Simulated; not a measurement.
What PBE and CCSD(T) cost for Si2Se2

Si2Se2 has 4 atoms, and is taken here with a charge of +1 and with spin multiplicity 4, which need not be its ground state. A run at the CCSD(T)/def2-TZVP level (170 basis functions) took 4.6 min, on 4 threads of an Arm Neoverse N1, building on an earlier run.

Neighbour distances: Si–Se 2.31 Å, Si–Si 2.77 Å. Single points, computed with an electronic-structure code. Settings: unrestricted; no search from other starts. Each one ran with 4 threads of an Arm Neoverse N1.

Method     Basis                      Energy (hartree)  Correlation energy (hartree)  Wall time  Notes
LDA        def2-TZVP (170 functions)  −5372.66967       –                             5.5 s      started from an earlier run
PBE-D4     def2-TZVP (170 functions)  −5380.80974       –                             6.0 s      started from an earlier run
r²SCAN-D4  def2-TZVP (170 functions)  −5381.73574       –                             14 s       started from an earlier run
HF         STO-3G (54 functions)      −5318.12894       –                             0.96 s
HSE06-D4   def2-TZVP (170 functions)  −5380.99531       –                             10 s       started from an earlier run
PBE0-D4    def2-TZVP (170 functions)  −5381.00085       –                             10 s       started from an earlier run
CCSD(T)    def2-TZVP (170 functions)  −5378.02305       −0.73305                      4.6 min    28 frozen orbitals; started from an earlier run

No ratio to PBE-D4/def2-TZVP is drawn for the higher levels, because of different settings or a start from an earlier run.

The CCSD(T)/def2-TZVP run was launched with:
    dft run in.yaml --threads 4 --pin off --events-out ev --progress --plain --max-ram 4787MiB

Times are wall-clock times, each measured once on a shared host, where other jobs can slow it. The program was a development build of December 2026, and later builds may differ in speed. The results hold for the settings shown, and need not be converged.
